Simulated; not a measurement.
# How long does PBE0 take for ZnN2H4?

ZnN2H4 has 7 atoms, and is taken here with a charge of −1 and with spin multiplicity 2. A run at the PBE0-D4/def2-TZVPD level (161 basis functions) needed 23 s, on 4 threads of an Intel Xeon at 2.5 GHz, building on an earlier run. Every run below took under a minute.

Neighbour distances: Zn–N 1.82 to 1.83 Å, N–H 1.02 Å. Single points, computed with an electronic-structure code. Settings: def2-TZVPD (161 functions); unrestricted; no search from other starts; started from an earlier run. Hardware for each run: 4 threads of an Intel Xeon at 2.5 GHz.

| Method | Energy (hartree) | Wall time |
| --- | --- | --- |
| PBE-D4 | −1890.95397 | 19 s |
| r²SCAN-D4 | −1891.27095 | 30 s |
| PBE0-D4 | −1890.96988 | 23 s |

No ratio to PBE-D4 is drawn for r²SCAN-D4 or PBE0-D4, because of a start from an earlier run. The highest filled level lies above zero in at least one run, where the extra charge is then held only by the finite basis.

The PBE0-D4 run was launched with `dft run in.yaml --threads 4 --pin off --events-out ev --progress --plain --max-ram 3916MiB`.

Each time is the wall time of a single run on a host shared with other jobs, which makes it rough. The program was a development build of December 2026, and later builds may differ in speed. The results hold for the settings shown, and need not be converged.
